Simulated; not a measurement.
# What HF and r²SCAN cost for C5H7BO

C5H7BO (SMILES BC1=CC(O)C=C1) has 14 atoms, and is taken here as neutral and with spin multiplicity 1. A run at the r²SCAN-D4/def2-SVP level (133 basis functions) needed 1.6 s, on 2 threads of an Intel Xeon 6975P-C (Granite Rapids). Every run below took under ten seconds.

Neighbour distances include: C–O 1.41 Å, C–C 1.33 to 1.50 Å, B–C 1.54 Å, O–H 0.96 Å. Single points, run with an electronic-structure code. Hardware for each run: 2 threads of an Intel Xeon 6975P-C (Granite Rapids).

| Method | Basis | Energy (hartree) | HOMO–LUMO gap (eV) | Wall time | Notes |
| --- | --- | --- | --- | --- | --- |
| r²SCAN-D4 | def2-SVP (133 functions) | −294.34602 | 3.00 | 1.6 s | no search from other starts |
| HF | STO-3G (42 functions) | −289.22909 | – | 0.20 s |  |

No ratio is drawn from the two times, since the runs differ in settings.

The r²SCAN-D4/def2-SVP run was launched with `dft run input.yaml --threads 2 --pin off --max-ram 5220MiB --events-out events.jsonl --progress --plain --runs-dir runs`.

Each time is the wall time of a single run on a shared host, where other jobs can slow it. The program was a development build of December 2026, and later builds may differ in speed. Unless noted, its times include a search for a lower state from other starts. The results hold for the settings shown, and need not be converged.
